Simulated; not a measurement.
# C4H12SSi: results and run times by method

C4H12SSi (SMILES CC(C)([SiH3])CS) has 18 atoms, and is taken here as neutral and with spin multiplicity 1. A run at the r²SCAN-D4/def2-SVP level (152 basis functions) took 2.4 s, on 4 threads of an Arm Neoverse V1. Every run below took under ten seconds.

Neighbour distances include: C–S 1.83 Å, Si–C 1.92 Å, C–C 1.53 Å, S–H 1.33 Å. Single points, run with an electronic-structure code. Each run used 4 threads of an Arm Neoverse V1.
- r²SCAN-D4 (def2-SVP, 152 functions; no search from other starts): 2.4 s; energy −846.83863 hartree
- HF (STO-3G, 50 functions): 0.22 s; energy −835.40367 hartree

No ratio is drawn from the two times, since the runs differ in settings.

The r²SCAN-D4/def2-SVP run was launched with `dft run input.yaml --threads 4 --pin off --max-ram 7830MiB --events-out events.jsonl --progress --plain --runs-dir runs`.

Each time is the wall time of a single run on a shared host, where other jobs can slow it. The program was a development build of December 2026, and later builds may differ in speed. Unless noted, its times include a search for a lower state from other starts. The results hold for the settings shown, and need not be converged.
